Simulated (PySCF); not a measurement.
# What HF and CCSD(T) cost for BNH2

BNH2 has 4 atoms, and is taken here with a charge of −1 and with spin multiplicity 2. A run at the CCSD(T)/jun-cc-pV(T+d)Z level (106 basis functions) needed 1.9 min in PySCF, on 1 thread of an Arm Neoverse V1. Every run below took under five minutes.

Neighbour distances: B–N 1.45 Å, B–H 1.21 Å. Single points, run with PySCF 2.14.0 (with in-house routines). Settings: unrestricted. Each run used 1 thread of an Arm Neoverse V1.
- HF (jun-cc-pV(T+d)Z, 106 functions; density fitting): 0.60 s; energy −80.27942 hartree
- ωB97X-D3(BJ) (ma-def2-TZVP, 82 functions; density fitting): 1.7 s; energy −80.82488 hartree
- MP2 (jun-cc-pV(T+d)Z, 106 functions; 2 frozen orbitals): 2.9 s; energy −80.56316 hartree, correlation energy −0.28372 hartree
- CCSD(T) (jun-cc-pV(T+d)Z, 106 functions; 2 frozen orbitals): 1.9 min; energy −80.61251 hartree, correlation energy −0.33307 hartree

No ratio to HF/jun-cc-pV(T+d)Z is drawn for ωB97X-D3(BJ)/ma-def2-TZVP, MP2/jun-cc-pV(T+d)Z or CCSD(T)/jun-cc-pV(T+d)Z, since the runs differ in settings. ⟨S²⟩ of the unrestricted determinant reaches 1.03, against 0.75 for a pure spin state. MP2/jun-cc-pV(T+d)Z gives 85 % of the correlation energy of CCSD(T)/jun-cc-pV(T+d)Z. The T1 diagnostic reaches 0.076, so coupled cluster is less dependable here than usual.

Times are wall-clock times, each measured once on a host shared with other jobs, which makes it rough. Results belong to these settings; their convergence is not shown here.
